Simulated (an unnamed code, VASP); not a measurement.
# BiP: results and run times by method

The system is a crystal of composition BiP. A run at the r²SCAN level (2 atoms, 8×8×8 k mesh) needed 58 s in VASP, with 1 MPI rank on an Intel Xeon Platinum 8481C (Sapphire Rapids).

Starting cell: 2 atoms, space group Fm-3m, edges of 3.750 Å, angles of 60°, 18.64 Å³ per atom. Relaxation of cell and atoms, computed with the unnamed code. Settings: plane waves to 420 eV with PAW; a 13×13×13 k mesh; no spin polarisation; LDA. Result: relaxed volume 23.56 Å³/atom, gap 0.09 eV.

Another cell: 2 atoms, space group Fm-3m, edges of 4.097 Å, angles of 60°, 24.32 Å³ per atom. Single point with fields on a grid, computed with VASP 6.6.1. Settings: plane waves to 550 eV with PAW (Bi_d, P); an 8×8×8 k mesh; no spin polarisation. r²SCAN took 58 s with 1 MPI rank on an Intel Xeon Platinum 8481C (Sapphire Rapids). Result: no gap, pressure 1.1 GPa.

The time of r²SCAN includes a first step with PBE, which took 15 s.

Each step of the r²SCAN run was launched with `mpirun -np 1 vasp_std > vasp.out`.

Times are wall-clock times, each measured once on a shared host, where other jobs can slow it. The unnamed code was a development build of December 2026. Gaps are read on the k mesh, which can miss the band edges. The results hold for the settings shown, and need not be converged.
